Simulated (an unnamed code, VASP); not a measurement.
# CaSiH6: results and run times by method

The system is a crystal of composition CaSiH6. A relaxation of cell and atoms at the r²SCAN+rVV10 level (8 atoms, 6×6×6 k mesh) needed 1.9 min in the unnamed code, on 4 threads of an Intel Xeon at 2.5 GHz (Skylake/Cascade Lake).

Starting cell: 8 atoms, space group R-3, edges of 4.857 Å, angles of 54.5°, 8.82 Å³ per atom. Relaxation of cell and atoms, computed with the unnamed code. Settings: plane waves to 500 eV with PAW; a 6×6×6 k mesh; no spin polarisation. r²SCAN+rVV10 took 1.9 min on 4 threads of an Intel Xeon at 2.5 GHz (Skylake/Cascade Lake). Result: relaxed volume 9.13 Å³/atom, gap 2.18 eV.

The cell is the same as at the start above. Single point with forces and stress, run with VASP 6.6.1. Settings: plane waves to 520 eV with PAW (Ca_sv, H, Si); a 6×6×6 k mesh; no spin polarisation; PBEsol. Result: gap 1.24 eV, pressure −0.1 GPa, largest force 0.007 eV/Å.

A busy host probably lengthened the run of PBEsol.

The r²SCAN+rVV10 run was launched with `dft run input.yaml --threads 4 --pin off --max-ram 4608MiB --backend cpu --events-out ev --progress --plain --runs-dir out`.

Times are wall-clock times, each measured once on a shared host, where other jobs can slow it. The times of the unnamed code are those of a development build of December 2026. Gaps are read on the k mesh, which can miss the band edges. Results belong to these settings; their convergence is not shown here.
